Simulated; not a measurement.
Timings for CH4FGaO2: PBE, CCSD(T) and more

CH4FGaO2 (SMILES O[CH2][Ga]([OH])[F]) has 9 atoms, and is taken here as neutral and with spin multiplicity 1. A run at the CCSD(T)/def2-TZVPP level (228 basis functions) finished in 2.6 min, on 4 threads of an Arm Neoverse V2. Every run below took under five minutes.

Neighbour distances include: Ga–F 1.76 Å, Ga–O 1.77 Å, Ga–C 1.98 Å, C–O 1.41 Å. Single points, run with an electronic-structure code. Each run used 4 threads of an Arm Neoverse V2.

Method     Basis                       Energy (hartree)  Correlation energy (hartree)  HOMO–LUMO gap (eV)  Dipole (D)  Wall time  Notes
PBE-D4     def2-TZVPP (228 functions)  −2215.26149       –                             4.65                3.16        1.9 s      also forces
r²SCAN-D4  def2-TZVPP (228 functions)  −2215.70593       –                             5.32                3.25        3.7 s      also forces
B3LYP-D4   def2-TZVPP (228 functions)  −2215.91387       –                             6.45                3.35        3.6 s      also forces
PBE0-D4    def2-TZVPP (228 functions)  −2215.29916       –                             7.03                –           2.5 s
ωB97X-V    def2-TZVPP (228 functions)  −2215.57715       –                             11.40               –           6.5 s
B2PLYP     def2-TZVPP (228 functions)  −2215.30586       –                             –                   –           4.2 s      13 frozen orbitals
MP2        def2-QZVPP (437 functions)  −2214.30926       −1.45580                      –                   –           18 s       13 frozen orbitals
CCSD(T)    def2-TZVPP (228 functions)  −2213.97912       −1.18017                      –                   –           2.6 min    13 frozen orbitals

At the same numerical settings on the same kind of machine, r²SCAN-D4/def2-TZVPP took about 1.9 times as long as PBE-D4/def2-TZVPP, and B3LYP-D4/def2-TZVPP about 1.9 times. No ratio to PBE-D4/def2-TZVPP is drawn for the other higher levels, since the runs differ in settings.

The CCSD(T)/def2-TZVPP run was launched with:
    dft run in.yaml --threads 4 --pin off --events-out ev --progress --plain --max-ram 10444MiB

Each time is the wall time of a single run on a host shared with other jobs, which makes it rough. The times of the program are those of a development build of December 2026. Unless noted, its times include a search for a lower state from other starts. The results hold for the settings shown, and need not be converged.
